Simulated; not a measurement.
# What BLYP and CCSD(T) cost for CH3GeNS

CH3GeNS (SMILES S=[C]1[NH][GeH2]1) has 7 atoms, and is taken here as neutral and with spin multiplicity 1. A run at the CCSD(T)/def2-TZVPP level (194 basis functions) finished in 1.8 min, on 2 threads of an Arm Neoverse V1.

Neighbour distances include: Ge–N 1.88 Å, Ge–C 1.98 Å, C–S 1.61 Å, C–N 1.32 Å. Single points, run with an electronic-structure code. Each one ran with 2 threads of an Arm Neoverse V1.

| Method | Basis | Energy (hartree) | Correlation energy (hartree) | HOMO–LUMO gap (eV) | Dipole (D) | Wall time | Notes |
| --- | --- | --- | --- | --- | --- | --- | --- |
| BLYP-D4 | def2-TZVPP (194 functions) | −2569.89732 | – | 2.80 | – | 2.6 s |  |
| revPBE-D4 | def2-TZVPP (194 functions) | −2569.62000 | – | 2.89 | – | 2.7 s |  |
| B97M-V | def2-TZVPP (194 functions) | −2569.35832 | – | 3.14 | – | 12 s |  |
| r²SCAN-D4 | def2-TZVPP (194 functions) | −2569.76864 | – | 3.20 | 3.66 | 7.0 s | also forces |
| HSE06-D4 | def2-TZVPP (194 functions) | −2569.33515 | – | 3.84 | – | 4.4 s |  |
| PBE0-D4 | def2-TZVPP (194 functions) | −2569.34660 | – | 4.59 | – | 4.2 s |  |
| r²SCAN0-D4 | def2-TZVPP (194 functions) | −2569.72469 | – | 4.80 | – | 7.5 s |  |
| B2PLYP | def2-TZVPP (194 functions) | −2569.28066 | – | – | – | 7.5 s | 16 frozen orbitals |
| MP2 | def2-QZVPP (363 functions) | −2568.08679 | −1.09062 | – | – | 26 s | 16 frozen orbitals |
| RPA@PBE | def2-TZVPP (194 functions) | −2568.11929 | −1.24818 | – | – | 6.5 s | 16 frozen orbitals |
| CCSD(T) | def2-TZVPP (194 functions) | −2567.78582 | −0.84716 | – | – | 1.8 min | 16 frozen orbitals |

With matching settings and hardware, B2PLYP/def2-TZVPP took about 2.9 times as long as BLYP-D4/def2-TZVPP, RPA@PBE/def2-TZVPP about 2.5 times and CCSD(T)/def2-TZVPP about 43 times. No ratio to BLYP-D4/def2-TZVPP is drawn for r²SCAN-D4/def2-TZVPP or MP2/def2-QZVPP, since the runs differ in settings.

The CCSD(T)/def2-TZVPP run was launched with `dft run in.yaml --threads 2 --pin off --events-out ev --progress --plain --max-ram 4352MiB`.

Times are wall-clock times, each measured once on a host shared with other jobs, which makes it rough. The program was a development build of December 2026, and later builds may differ in speed. Unless noted, its times include a search for a lower state from other starts. The results hold for the settings shown, and need not be converged.
